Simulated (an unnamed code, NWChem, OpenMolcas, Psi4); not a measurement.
# GaNH2ClF at 14 levels of theory: results, times and hardware

GaNH2ClF (SMILES [NH2][Ga]([F])[Cl]) has 6 atoms, and is taken here as neutral and with spin multiplicity 1. A run at the CCSD(T)/6-31G* level (82 basis functions) finished in 17 s in Psi4, on 1 thread of an Intel Xeon 6975P-C (Granite Rapids).

Neighbour distances: Ga–Cl 2.12 Å, Ga–F 1.74 Å, Ga–N 1.79 Å, N–H 1.00 to 1.01 Å. Single points, run with Psi4 1.11. Settings: 6-31G* (82 functions). Each one ran with 1 thread of an Intel Xeon 6975P-C (Granite Rapids).

| Method | Energy (hartree) | Correlation energy (hartree) | HOMO–LUMO gap (eV) | Dipole (D) | Wall time | Notes |
| --- | --- | --- | --- | --- | --- | --- |
| PBE | −2540.01533 | – | 4.48 | 3.09 | 8.7 s |  |
| TPSS | −2540.68174 | – | 4.73 | 3.09 | 21 s |  |
| r²SCAN | −2540.54457 | – | 5.18 | 3.15 | 23 s | also forces |
| HF | −2537.61584 | – | 13.61 | 3.12 | 2.4 s |  |
| HSE06 | −2540.12744 | – | 6.09 | 3.12 | 28 s | also forces |
| ωB97M-V | −2540.49349 | – | 11.06 | 3.07 | 71 s |  |
| ωB97X-V | −2540.36515 | – | 11.47 | 3.08 | 57 s |  |
| DSD-PBEP86 | −2539.24361 | – | – | – | 9.3 s | 16 frozen orbitals; density fitting for correlation |
| MP2 | −2538.31836 | −0.70252 | – | – | 4.2 s | 16 frozen orbitals |
| MP3 | −2538.30588 | −0.69004 | – | – | 5.7 s | 16 frozen orbitals |
| CCSD(T) | −2538.33855 | −0.72271 | – | – | 17 s | 16 frozen orbitals |

With matching settings and hardware, TPSS took about 2.4 times as long as PBE, and ωB97X-V about 6.5 times. No ratio to PBE is drawn for the other higher levels, because of different settings or possibly different loads on the hosts. MP2 gives 97 % of the correlation energy of CCSD(T).

The geometry is the same as above. Single points, run with OpenMolcas 26.06. Settings: 6-31G* (82 functions). Hardware for each run: 1 thread of an Arm Neoverse V1.

| Method | Energy (hartree) | Correlation energy (hartree) | HOMO–LUMO gap (eV) | Dipole (D) | Notes |
| --- | --- | --- | --- | --- | --- |
| PBE | −2540.01533 | – | 4.48 | 3.09 | also forces |
| r²SCAN | −2540.54471 | – | 5.18 | 3.15 | also forces |
| HF | −2537.61584 | – | 13.61 | 3.12 | also forces |
| PBE0 | −2540.09840 | – | 6.90 | 3.11 | also forces |
| B2PLYP | −2540.02078 | – | – | – | 16 frozen orbitals |
| MP2 | −2538.31836 | −0.70252 | – | – | 16 frozen orbitals |
| CCSD(T) | −2538.33855 | −0.72271 | – | – | 16 frozen orbitals |

MP2 gives 97 % of the correlation energy of CCSD(T).

The geometry is the same as above. Single points, run with NWChem 7.3.0. Settings: 6-31G* (82 functions). Hardware for each run: 1 thread of an AMD EPYC 9R45 (Zen 5).

| Method | Energy (hartree) | Correlation energy (hartree) | HOMO–LUMO gap (eV) | Dipole (D) | Notes |
| --- | --- | --- | --- | --- | --- |
| PBE | −2540.01533 | – | 4.48 | 3.09 | also forces |
| HF | −2537.61584 | – | – | 3.12 | also forces |
| PBE0 | −2540.09840 | – | 6.90 | 3.11 | also forces |
| MP2 | −2538.31836 | −0.70252 | – | – | 16 frozen orbitals; also forces |
| CCSD(T) | −2538.33855 | −0.72271 | – | – | 16 frozen orbitals |

MP2 gives 97 % of the correlation energy of CCSD(T).

Another geometry was used too. Neighbour distances: Ga–Cl 2.12 Å, Ga–F 1.74 Å, Ga–N 1.79 Å, N–H 1.01 Å. Single points, run with the unnamed code. Settings: def2-SVP (88 functions). Each one ran with 1 thread of an Arm Neoverse V2.

| Method | Energy (hartree) | Correlation energy (hartree) | Notes |
| --- | --- | --- | --- |
| PBE | −2539.81561 | – |  |
| HF | −2537.41437 | – |  |
| B3LYP | −2540.51949 | – |  |
| MP2 | −2538.11226 | −0.69789 | 16 frozen orbitals |

The CCSD(T)/6-31G* (Psi4) run was launched with `psi4 --qcschema clfgah2n.json -n 1 --memory 2200MB`.

Each time is the wall time of a single run on a host shared with other jobs, which makes it rough. Results belong to these settings; their convergence is not shown here.
